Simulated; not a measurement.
# Ge17Si7O48 at 2 levels of theory: results, times and hardware

The system is a periodic cell of composition Ge17Si7O48. A run at the HSE06+SOC level (72 atoms, 1×1×1 k mesh) took 4.1 min, on one NVIDIA H100 GPU and 5 threads of an AMD EPYC 7R13 (Zen 3).

Cell: 72 atoms, space group P1, edges of 9.937, 9.971 and 11.202 Å, angles of 90°, 90° and 120°, 13.35 Å³ per atom. Single point with forces, populations and analysis of states, run with an electronic-structure code. Settings: plane waves to 420 eV with fully relativistic PAW; a 1×1×1 k mesh; noncollinear spin. HSE06+SOC took 4.1 min on one NVIDIA H100 GPU and 5 threads of an AMD EPYC 7R13 (Zen 3). Result: gap 5.75 eV, largest force 0.453 eV/Å.

Starting cell: 72 atoms, space group P1, edges of 9.957, 9.957 and 11.226 Å, angles of 90°, 90° and 120°, 13.39 Å³ per atom. Relaxation of the atoms and part of the cell, computed with an electronic-structure code. Further output: populations and fields on a grid. Settings: plane waves to 420 eV with PAW; a 1×1×1 shifted k mesh; no spin polarisation; symmetry off. PBEsol took 25 s on one NVIDIA H100 GPU and 5 threads of an AMD EPYC 7R13 (Zen 3). Result: relaxed volume 13.35 Å³/atom, gap 4.50 eV.

The HSE06+SOC run was launched with `dft run in.yaml --threads 5 --pin off --max-ram 61750MiB --runs-dir r --events-out ev --progress --plain --backend cuda --devices 0, --max-vram 37GiB`.

Times are wall-clock times, each measured once on a host shared with other jobs, which makes it rough. Other jobs may have used the GPU too. The program was a development build of December 2026, and later builds may differ in speed. With spin, its times can include a search for a lower state. Gaps are read on the k mesh, which can miss the band edges. The 1×1×1 mesh is coarse, and a denser one would cost more. The results hold for the settings shown, and need not be converged.
